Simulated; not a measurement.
# The cost of calculations on Hg2As3Br

The system is a crystal of composition Hg2As3Br. A relaxation of cell and atoms at the r²SCAN+rVV10 level (6 atoms, 12×12×2 k mesh) needed 3.0 min, on 2 threads of an Arm Neoverse N1. Every run below took under five minutes.

Starting cell: 6 atoms, space group P-3m1, edges of 3.924, 3.924 and 10.222 Å, angles of 90°, 90° and 120°, 22.72 Å³ per atom. Relaxation of cell and atoms, run with an electronic-structure code. Further output: fields on a grid. Settings: plane waves to 500 eV with PAW; a 12×12×2 k mesh; no spin polarisation. r²SCAN+rVV10 took 3.0 min on 2 threads of an Arm Neoverse N1. Result: relaxed volume 23.01 Å³/atom, no gap.

Starting cell: 6 atoms, space group P1, edges of 3.956, 3.930 and 10.294 Å, angles of 89.3°, 91° and 119.6°, 23.19 Å³ per atom. Relaxation of cell and atoms, computed with an electronic-structure code. Settings: plane waves to 420 eV with PAW; a 6×6×2 k mesh; no spin polarisation. PBEsol took 80 s on 2 threads of an Arm Neoverse V1. Result: relaxed volume 22.70 Å³/atom, no gap.

The r²SCAN+rVV10 run was launched with `dft run input.yaml --threads 2 --pin off --max-ram 2211MiB --backend cpu --events-out ev --progress --plain --runs-dir out`.

Each time is the wall time of a single run on a shared host, where other jobs can slow it. The program was a development build of December 2026, and later builds may differ in speed. Results belong to these settings; their convergence is not shown here.
